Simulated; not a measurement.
How long does r²SCAN take for LiBSiH?

LiBSiH (SMILES [Li][Si]=B) has 4 atoms, and is taken here as neutral and with spin multiplicity 2. A run at the r²SCAN-D4/def2-SVP level (46 basis functions) needed 2.5 s, on 1 thread of an AMD EPYC 7R43 (Zen 3). Every run below took under ten seconds.

Neighbour distances: B–Si 1.82 Å, Li–Si 2.38 Å, B–H 1.17 Å. Single points, run with an electronic-structure code. Settings: unrestricted. Each run used 1 thread of an AMD EPYC 7R43 (Zen 3).

Method     Basis                    Energy (hartree)  Wall time  Notes
r²SCAN-D4  def2-SVP (46 functions)  −322.19392        2.5 s      no search from other starts
HF         STO-3G (20 functions)    −317.77333        0.45 s

No cost ratio is given, since the runs differ in settings.

The r²SCAN-D4/def2-SVP run was launched with:
    dft run input.yaml --threads 1 --pin off --max-ram 2610MiB --events-out events.jsonl --progress --plain --runs-dir runs

Each time is the wall time of a single run on a host shared with other jobs, which makes it rough. The times of the program are those of a development build of December 2026. Unless noted, its times include a search for a lower state from other starts. Results belong to these settings; their convergence is not shown here.
